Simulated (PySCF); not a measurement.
# What PBE and PBE0 cost for C4H7N2

C4H7N2 (SMILES C[n+]1cc[nH]c1) has 13 atoms, and is taken here with a charge of +1 and with spin multiplicity 1. A run at the PBE0-D3(BJ)/def2-TZVP level (228 basis functions) finished in 20 s in PySCF, on 1 thread of an Arm Neoverse N1.

Neighbour distances: C–N 1.33 to 1.46 Å, C–C 1.36 Å, N–H 1.02 Å, C–H 1.09 to 1.10 Å. Single points, computed with PySCF 2.14.0 (with in-house routines). Settings: def2-TZVP (228 functions); density fitting. Hardware for each run: 1 thread of an Arm Neoverse N1.

| Method | Energy (hartree) | HOMO–LUMO gap (eV) | Wall time |
| --- | --- | --- | --- |
| PBE-D3(BJ) | −265.68708 | 5.14 | 41 s |
| PBE0-D3(BJ) | −265.70584 | 7.19 | 20 s |

With matching settings and hardware, PBE0-D3(BJ) took about 0.50 times as long as PBE-D3(BJ). A ratio under one can come from fewer iterations or a quieter host.

Times are wall-clock times, each measured once on a shared host, where other jobs can slow it. The results hold for the settings shown, and need not be converged.
